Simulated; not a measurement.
What BLYP and CCSD(T) cost for C3H5NO

C3H5NO (SMILES N=C1CCO1) has 10 atoms, and is taken here as neutral and with spin multiplicity 1. A run at the CCSD(T)/def2-TZVPP level (225 basis functions) needed 2.9 min, on 2 threads of an Arm Neoverse V1. Every run below took under five minutes.

Neighbour distances include: C–O 1.37 to 1.45 Å, C–N 1.25 Å, C–C 1.50 to 1.53 Å, N–H 1.02 Å. Single points, computed with an electronic-structure code. Each one ran with 2 threads of an Arm Neoverse V1.

Method     Basis                       Energy (hartree)  Correlation energy (hartree)  HOMO–LUMO gap (eV)  Dipole (D)  Wall time  Notes
BLYP-D4    def2-TZVPP (225 functions)  −247.30058        –                             5.89                –           2.8 s
revPBE-D4  def2-TZVPP (225 functions)  −247.31942        –                             5.93                –           2.8 s
B97M-V     def2-TZVPP (225 functions)  −247.33713        –                             6.56                –           13 s
r²SCAN-D4  def2-TZVPP (225 functions)  −247.22945        –                             6.44                2.71        7.0 s      also forces
BHLYP-D4   def2-TZVPP (225 functions)  −247.22482        –                             10.78               –           3.7 s
HSE06-D4   def2-TZVPP (225 functions)  −247.07458        –                             7.57                –           4.0 s
PBE0-D4    def2-TZVPP (225 functions)  −247.08772        –                             8.36                –           3.5 s
PBE-QIDH   def2-TZVPP (225 functions)  −247.04180        –                             –                   –           7.5 s      5 frozen orbitals
MP2        def2-QZVPP (435 functions)  −246.88098        −0.98444                      –                   –           31 s       5 frozen orbitals
RPA@PBE    def2-TZVPP (225 functions)  −247.28943        −1.45973                      –                   –           8.0 s      5 frozen orbitals
CCSD(T)    def2-TZVPP (225 functions)  −246.87281        −0.98724                      –                   –           2.9 min    5 frozen orbitals

With matching settings and hardware, PBE-QIDH/def2-TZVPP took about 2.7 times as long as BLYP-D4/def2-TZVPP, RPA@PBE/def2-TZVPP about 2.9 times and CCSD(T)/def2-TZVPP about 63 times. No ratio to BLYP-D4/def2-TZVPP is drawn for r²SCAN-D4/def2-TZVPP or MP2/def2-QZVPP, since the runs differ in settings.

The CCSD(T)/def2-TZVPP run was launched with:
    dft run in.yaml --threads 2 --pin off --events-out ev --progress --plain --max-ram 4352MiB

Each time is the wall time of a single run on a host shared with other jobs, which makes it rough. The program was a development build of December 2026, and later builds may differ in speed. Unless noted, its times include a search for a lower state from other starts. The results hold for the settings shown, and need not be converged.
